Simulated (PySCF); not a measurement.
C6H13FSe at 2 levels of theory: results, times and hardware

C6H13FSe (SMILES C[Se]C(C)CC(C)F) has 21 atoms, and is taken here as neutral and with spin multiplicity 1. An NMR calculation at the PBE0/6-31G* level (156 basis functions) took 24 s in PySCF, on 1 thread of an Arm Neoverse V2.

Neighbour distances: C–Se 1.95 to 2.01 Å, C–F 1.39 Å, C–C 1.52 to 1.53 Å, C–H 1.09 to 1.10 Å. NMR calculations, run with PySCF 2.14.0 (with in-house routines). Settings: density fitting. Each one ran with 1 thread of an Arm Neoverse V2.

Method  Basis                     Mean C shielding (ppm)  Mean H shielding (ppm)  HOMO–LUMO gap (eV)  Wall time
OPBE    def2-SVP (195 functions)  155.0                   29.83                   4.58                37 s
PBE0    6-31G* (156 functions)    156.2                   30.31                   6.59                24 s

No cost ratio is given, since the runs differ in settings.

Times are wall-clock times, each measured once on a host shared with other jobs, which makes it rough. The results hold for the settings shown, and need not be converged.
